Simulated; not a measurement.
# How long does CCSD(T) take for C2H11B5?

C2H11B5 has 18 atoms, and is taken here as neutral and with spin multiplicity 1. A run at the CCSD(T)/def2-SVP level (153 basis functions) took 23 s, on 4 threads of an Arm Neoverse V2, building on an earlier run.

Neighbour distances: B–C 1.52 to 1.73 Å, B–B 1.76 to 1.84 Å, C–H 1.10 to 1.11 Å, B–H 1.21 to 1.38 Å. Single points, run with an electronic-structure code. Settings: no search from other starts.

| Method | Basis | Energy (hartree) | Correlation energy (hartree) | HOMO–LUMO gap (eV) | Wall time | Hardware | Notes |
| --- | --- | --- | --- | --- | --- | --- | --- |
| PBE-D4 | def2-TZVP (283 functions) | −206.85579 | – | 5.54 | 2.8 s | 4 threads, Arm Neoverse V2 | started from an earlier run |
| r²SCAN-D4 | def2-TZVP (283 functions) | −207.04113 | – | 5.97 | 5.5 s | 4 threads, Arm Neoverse V2 | started from an earlier run |
| HF | 6-31G (85 functions) | −205.40784 | – | 13.71 | 0.40 s | 4 threads, Arm Neoverse V2 |  |
| B3LYP-D4 | def2-TZVP (283 functions) | −207.21123 | – | 7.16 | 4.1 s | 4 threads, Arm Neoverse V2 | started from an earlier run |
| PBE0-D4 | def2-TZVP (283 functions) | −206.90877 | – | 7.55 | 4.6 s | 4 threads, Arm Neoverse V1 | started from an earlier run |
| r²SCAN0-D4 | def2-TZVP (283 functions) | −207.03312 | – | 7.80 | 6.0 s | 4 threads, Arm Neoverse V2 | started from an earlier run |
| B2PLYP | def2-TZVP (283 functions) | −206.93131 | – | – | 7.0 s | 4 threads, Arm Neoverse V2 | 7 frozen orbitals; started from an earlier run |
| MP2 | def2-TZVP (283 functions) | −206.50223 | −0.91382 | – | 4.0 s | 4 threads, Arm Neoverse V2 | 7 frozen orbitals; started from an earlier run |
| RPA@PBE | def2-TZVP (283 functions) | −207.08928 | −1.55772 | – | 7.5 s | 4 threads, Arm Neoverse V2 | 7 frozen orbitals; started from an earlier run |
| CCSD(T) | def2-SVP (153 functions) | −206.27151 | −0.89141 | – | 23 s | 4 threads, Arm Neoverse V2 | 7 frozen orbitals; started from an earlier run |

No ratio to PBE-D4/def2-TZVP is drawn for the higher levels, because of different hardware or settings or a start from an earlier run.

The CCSD(T)/def2-SVP run was launched with `dft run in.yaml --threads 4 --pin off --events-out ev --progress --plain --max-ram 4787MiB`.

Times are wall-clock times, each measured once on a shared host, where other jobs can slow it. The program was a development build of December 2026, and later builds may differ in speed. The results hold for the settings shown, and need not be converged.
